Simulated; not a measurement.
# What PBE0 and CCSD(T) cost for CH6GeISi

CH6GeISi (SMILES [CH3][GeH]1[SiH2][I+]1) has 10 atoms, and is taken here with a charge of +1 and with spin multiplicity 1. A run at the CCSD(T)/def2-SVP level (120 basis functions) finished in 21 s, on 2 threads of an Intel Xeon at 2.7 GHz.

Neighbour distances include: Ge–I 2.75 Å, Si–I 2.55 Å, Ge–Si 2.34 Å, Ge–C 1.92 Å. Single points, run with an electronic-structure code. Settings: core potential. Each run used 2 threads of an Intel Xeon at 2.7 GHz.
- PBE0 (def2-TZVPD, 247 functions; also forces): 14 s; energy −2705.29414 hartree, HOMO–LUMO gap 6.28 eV
- MP2 (def2-TZVPP, 255 functions; 19 frozen orbitals): 11 s; energy −2703.17050 hartree, correlation energy −1.03607 hartree
- CCSD(T) (def2-SVP, 120 functions; 19 frozen orbitals): 21 s; energy −2702.34843 hartree, correlation energy −0.64051 hartree

No ratio to PBE0/def2-TZVPD is drawn for MP2/def2-TZVPP or CCSD(T)/def2-SVP, since the runs differ in settings.

The CCSD(T)/def2-SVP run was launched with `dft run input.yaml --threads 2 --pin off --max-ram 4350MiB --events-out events.jsonl --progress --plain --runs-dir runs`.

Times are wall-clock times, each measured once on a shared host, where other jobs can slow it. The program was a development build of December 2026, and later builds may differ in speed. Unless noted, its times include a search for a lower state from other starts. The results hold for the settings shown, and need not be converged.
